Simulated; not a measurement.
# C2H3CaCl at 2 levels of theory: results, times and hardware

C2H3CaCl has 7 atoms, and is taken here as neutral and with spin multiplicity 1. A run at the r²SCAN-D4/def2-SVP level (85 basis functions) took 1.6 s, on 2 threads of an Arm Neoverse V2. Every run below took under ten seconds.

Neighbour distances include: Ca–Cl 2.35 Å, Ca–C 2.96 to 3.06 Å, C–C 1.20 Å, Ca–H 1.71 Å. Single points, run with an electronic-structure code. Each run used 2 threads of an Arm Neoverse V2.

| Method | Basis | Energy (hartree) | Wall time | Notes |
| --- | --- | --- | --- | --- |
| r²SCAN-D4 | def2-SVP (85 functions) | −1215.36181 | 1.6 s | no search from other starts |
| HF | STO-3G (35 functions) | −1200.98676 | 0.14 s |  |

No cost ratio is given, since the runs differ in settings.

The r²SCAN-D4/def2-SVP run was launched with `dft run input.yaml --threads 2 --pin off --max-ram 4350MiB --events-out events.jsonl --progress --plain --runs-dir runs`.

Each time is the wall time of a single run on a host shared with other jobs, which makes it rough. The program was a development build of December 2026, and later builds may differ in speed. Unless noted, its times include a search for a lower state from other starts. Results belong to these settings; their convergence is not shown here.
